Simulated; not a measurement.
# Timings for CH5BGe: HF and r²SCAN

CH5BGe has 8 atoms, and is taken here with a charge of +1 and with spin multiplicity 2. A run at the r²SCAN-D4/def2-SVP level (85 basis functions) needed 1.4 s, on 2 threads of an Intel Xeon 6975P-C (Granite Rapids). Every run below took under ten seconds.

Neighbour distances include: Ge–C 2.05 Å, B–Ge 2.27 Å, B–C 1.65 Å, C–H 1.09 Å. Single points, computed with an electronic-structure code. Settings: unrestricted. Each run used 2 threads of an Intel Xeon 6975P-C (Granite Rapids).

| Method | Basis | Energy (hartree) | Wall time | Notes |
| --- | --- | --- | --- | --- |
| r²SCAN-D4 | def2-SVP (85 functions) | −2142.21806 | 1.4 s | no search from other starts |
| HF | STO-3G (33 functions) | −2116.10369 | 0.24 s |  |

No ratio is drawn from the two times, since the runs differ in settings.

The r²SCAN-D4/def2-SVP run was launched with `dft run input.yaml --threads 2 --pin off --max-ram 4350MiB --events-out events.jsonl --progress --plain --runs-dir runs`.

Times are wall-clock times, each measured once on a shared host, where other jobs can slow it. The program was a development build of December 2026, and later builds may differ in speed. Unless noted, its times include a search for a lower state from other starts. The results hold for the settings shown, and need not be converged.
